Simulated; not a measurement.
# Timings for AlSiH2: PBE, CCSD(T) and more

AlSiH2 has 4 atoms, and is taken here with a charge of +1 and with spin multiplicity 5, which need not be its ground state. A run at the CCSD(T)/def2-QZVPP level (200 basis functions) finished in 30 s, on 4 threads of an Arm Neoverse V1. Every run below took under five minutes.

Neighbour distances: Al–Si 2.34 Å, Si–H 1.49 Å. Single points, computed with an electronic-structure code. Settings: unrestricted.

| Method | Basis | Energy (hartree) | Correlation energy (hartree) | Wall time | Hardware | Notes |
| --- | --- | --- | --- | --- | --- | --- |
| BLYP | def2-QZVPP (200 functions) | −532.61041 | – | 23 s | 1 thread, Arm Neoverse V1 |  |
| PBE | def2-QZVPP (200 functions) | −532.32612 | – | 20 s | 1 thread, Arm Neoverse V1 |  |
| B97M-V | def2-QZVPP (200 functions) | −532.46873 | – | 78 s | 1 thread, Arm Neoverse V1 |  |
| r²SCAN | def2-QZVPP (200 functions) | −532.56743 | – | 26 s | 1 thread, Arm Neoverse V1 |  |
| HF | def2-QZVPP (200 functions) | −531.58055 | – | 14 s | 1 thread, Arm Neoverse V1 |  |
| B3LYP | def2-QZVPP (200 functions) | −532.64460 | – | 12 s | 1 thread, Arm Neoverse V1 |  |
| PBE0 | def2-QZVPP (200 functions) | −532.37438 | – | 10 s | 1 thread, Arm Neoverse V1 |  |
| ωB97M-V | def2-QZVPP (200 functions) | −532.54591 | – | 77 s | 1 thread, Arm Neoverse V1 |  |
| B2PLYP | def2-QZVPP (200 functions) | −532.36188 | – | 16 s | 1 thread, Arm Neoverse V1 | 10 frozen orbitals |
| CCSD(T) | def2-TZVPP (112 functions) | −531.70204 | −0.13813 | 16 s | 1 × NVIDIA H100 + 2 threads, AMD EPYC 7R13 (Zen 3) | 10 frozen orbitals |
| CCSD(T) | def2-QZVPP (200 functions) | −531.72496 | −0.14439 | 30 s | 4 threads, Arm Neoverse V1 | 10 frozen orbitals |

No ratio to PBE/def2-QZVPP is drawn for the higher levels, because of different hardware or settings or searches for a lower state.

The CCSD(T)/def2-QZVPP run was launched with `dft run in.yaml --threads 4 --pin off --events-out ev --progress --plain --max-ram 9574MiB`.

Times are wall-clock times, each measured once on a host shared with other jobs, which makes it rough. Other jobs may have used the GPU too. The program was a development build of December 2026, and later builds may differ in speed. Unless noted, its times include a search for a lower state from other starts. Results belong to these settings; their convergence is not shown here.
